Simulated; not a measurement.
# What PBE and PBE0 cost for C26H20

C26H20 has 46 atoms, and is taken here with a charge of −1 and with spin multiplicity 2. A run at the PBE0-D4/def2-TZVP level (926 basis functions) took 17 s, on one NVIDIA H100 GPU and 2 threads of an AMD EPYC 7R13 (Zen 3).

Neighbour distances: C–C 1.37 to 1.49 Å, C–H 1.09 Å. Single points, computed with an electronic-structure code. Settings: no search from other starts; density fitting. Hardware for each run: one NVIDIA H100 GPU and 2 threads of an AMD EPYC 7R13 (Zen 3).

| Method | Basis | Energy (hartree) | Wall time | Notes |
| --- | --- | --- | --- | --- |
| PBE-D4 | def2-TZVP (926 functions) | −1001.94397 | 14 s | unrestricted; started from an earlier run |
| HF | 6-31++G** (588 functions) | −996.23388 | 18 s | restricted open-shell |
| PBE0-D4 | def2-TZVP (926 functions) | −1002.02436 | 17 s | unrestricted |
| r²SCAN0-D4 | def2-TZVP (926 functions) | −1002.50435 | 19 s | unrestricted; started from an earlier run |

No ratio to PBE-D4/def2-TZVP is drawn for PBE0-D4/def2-TZVP or r²SCAN0-D4/def2-TZVP, because of different settings or a start from an earlier run. The highest filled level lies above zero in at least one run, where the extra charge is then held only by the finite basis.

The starting geometry is the same as above. Geometry optimisation, computed with an electronic-structure code. Settings: def2-SVP (464 functions); unrestricted; no search from other starts; density fitting. r²SCAN-D4 took 62 s on one NVIDIA H100 GPU and 2 threads of an AMD EPYC 7R13 (Zen 3). Result: energy −1001.55826 hartree.

The highest filled level lies above zero in at least one run, where the extra charge is then held only by the finite basis.

The PBE0-D4/def2-TZVP run was launched with `dft run in.yaml --threads 2 --pin off --events-out ev --progress --plain --max-ram 32768MiB --backend cuda --devices 0, --max-vram 18GiB`.

Each time is the wall time of a single run on a host shared with other jobs, which makes it rough. Other jobs may have used the GPU too. The times of the program are those of a development build of December 2026. The results hold for the settings shown, and need not be converged.
